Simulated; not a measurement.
# The cost of calculations on MgAu2

The system is a crystal of composition MgAu2. A relaxation of cell and atoms at the r²SCAN level (6 atoms, 6×6×6 k mesh) needed 60 s, on 1 thread of an Arm Neoverse V2.

Starting cell: 6 atoms, space group Fd-3m, edges of 4.986 Å, angles of 60°, 14.61 Å³ per atom. Relaxation of cell and atoms, run with an electronic-structure code. Settings: plane waves to 500 eV with PAW; a 6×6×6 k mesh; no spin polarisation. r²SCAN took 60 s on 1 thread of an Arm Neoverse V2. Result: relaxed volume 19.24 Å³/atom, no gap.

Starting cell: 6 atoms, space group Fd-3m, edges of 5.047 Å, angles of 60°, 15.15 Å³ per atom. Relaxation of cell and atoms, run with an electronic-structure code. Settings: plane waves to 420 eV with PAW; a 6×6×6 k mesh; no spin polarisation. PBE took 40 s on 1 thread of an Intel Xeon Platinum 8175M (Skylake). Result: relaxed volume 19.72 Å³/atom, no gap.

The r²SCAN run was launched with `dft run input.yaml --threads 1 --pin off --max-ram 2560MiB --backend cpu --events-out ev --progress --plain --runs-dir out`.

Times are wall-clock times, each measured once on a shared host, where other jobs can slow it. The program was a development build of December 2026, and later builds may differ in speed. The results hold for the settings shown, and need not be converged.
